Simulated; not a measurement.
# The cost of calculations on Ag2H2

Ag2H2 has 4 atoms, and is taken here with a charge of −1 and with spin multiplicity 2. A run at the CCSD(T)/def2-TZVPD level (98 basis functions) took 36 s, on 4 threads of an Arm Neoverse V2, building on an earlier run. Every run below took under a minute.

Neighbour distances: Ag–Ag 2.74 Å, Ag–H 1.65 to 1.81 Å. Single points, computed with an electronic-structure code. Settings: def2-TZVPD (98 functions); unrestricted; core potential. Each one ran with 4 threads of an Arm Neoverse V2.
- PBE-D4 (no search from other starts; started from an earlier run): 1.0 s; energy −295.24337 hartree
- r²SCAN-D4 (no search from other starts; started from an earlier run): 2.4 s; energy −295.31763 hartree
- PBE0-D4: 1.1 s; energy −295.19856 hartree
- CCSD(T) (no frozen orbitals; no search from other starts; started from an earlier run): 36 s; energy −294.37619 hartree, correlation energy −0.99747 hartree

No ratio to PBE-D4 is drawn for r²SCAN-D4, PBE0-D4 or CCSD(T), because of different settings or a start from an earlier run. The highest filled level lies above zero in at least one run, where the extra charge is then held only by the finite basis.

The CCSD(T) run was launched with `dft run in.yaml --threads 4 --pin off --events-out ev --progress --plain --max-ram 3916MiB`.

Times are wall-clock times, each measured once on a host shared with other jobs, which makes it rough. The program was a development build of December 2026, and later builds may differ in speed. Unless noted, its times include a search for a lower state from other starts. The results hold for the settings shown, and need not be converged.
